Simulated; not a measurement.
SnH3Se3F at 3 levels of theory: results, times and hardware

SnH3Se3F (SMILES [F][SnH]([SeH])[Se][SeH]) has 8 atoms, and is taken here as neutral and with spin multiplicity 1. A run at the CCSD(T)/def2-SVP level (151 basis functions) took 86 s, on 2 threads of an Arm Neoverse V2. Every run below took under five minutes.

Neighbour distances include: Sn–Se 2.51 to 2.55 Å, Se–Se 2.34 Å, Sn–F 1.95 Å, Sn–H 1.71 Å. Single points, computed with an electronic-structure code. Settings: core potential. Hardware for each run: 2 threads of an Arm Neoverse V2.

Method   Basis                       Energy (hartree)  Correlation energy (hartree)  Wall time  Notes
MP2      def2-TZVPP (267 functions)  −7515.60520       −1.38906                      15 s       32 frozen orbitals
CCSD(T)  def2-SVP (151 functions)    −7514.22920       −1.05123                      86 s       32 frozen orbitals

No ratio is drawn from the two times, since the runs differ in settings.

Another geometry was used too. Neighbour distances include: Sn–Se 2.55 to 2.66 Å, Se–Se 2.26 Å, Sn–F 2.00 Å, Sn–H 1.83 Å. Single point, run with an electronic-structure code. Settings: def2-SVP (151 functions); no search from other starts; core potential. r²SCAN-D4 took 2.1 s on 2 threads of an Intel Xeon 6975P-C (Granite Rapids). Result: energy −7519.75269 hartree, HOMO–LUMO gap 2.98 eV.

The CCSD(T)/def2-SVP run was launched with:
    dft run input.yaml --threads 2 --pin off --max-ram 6090MiB --events-out events.jsonl --progress --plain --runs-dir runs

Times are wall-clock times, each measured once on a shared host, where other jobs can slow it. The times of the program are those of a development build of December 2026. Unless noted, its times include a search for a lower state from other starts. Results belong to these settings; their convergence is not shown here.
